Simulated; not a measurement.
# How long does PBE0 take for BSi2PH8O?

BSi2PH8O (SMILES B[Si](O)([SiH3])P) has 13 atoms, and is taken here as neutral and with spin multiplicity 1. A geometry optimisation at the PBE0/6-31G level (73 basis functions) needed 3.6 min, on 1 thread of an Intel Xeon at 2.5 GHz (Skylake/Cascade Lake). Every run below took under five minutes.

Neighbour distances at the start include: Si–P 2.21 Å, Si–Si 2.24 Å, Si–O 1.74 Å, B–Si 1.89 Å. Geometry optimisations, run with an electronic-structure code.

| Method | Basis | Energy (hartree) | Dipole (D) | Wall time | Hardware |
| --- | --- | --- | --- | --- | --- |
| PBE-D4 | def2-SVP (122 functions) | −1024.26664 | 1.35 | 64 s | 2 threads, Arm Neoverse V1 |
| PBE0 | 6-31G (73 functions) | −1024.54557 | 1.27 | 3.6 min | 1 thread, Intel Xeon at 2.5 GHz (Skylake/Cascade Lake) |

No ratio is drawn from the two times, since the runs differ in hardware and settings.

The PBE0/6-31G run was launched with `dft run input.yaml --threads 1 --pin off --max-ram 2048MiB --backend cpu --events-out ev --progress --plain --runs-dir out`.

Each time is the wall time of a single run on a shared host, where other jobs can slow it. The times of the program are those of a development build of December 2026. Unless noted, its times include a search for a lower state from other starts. The results hold for the settings shown, and need not be converged.
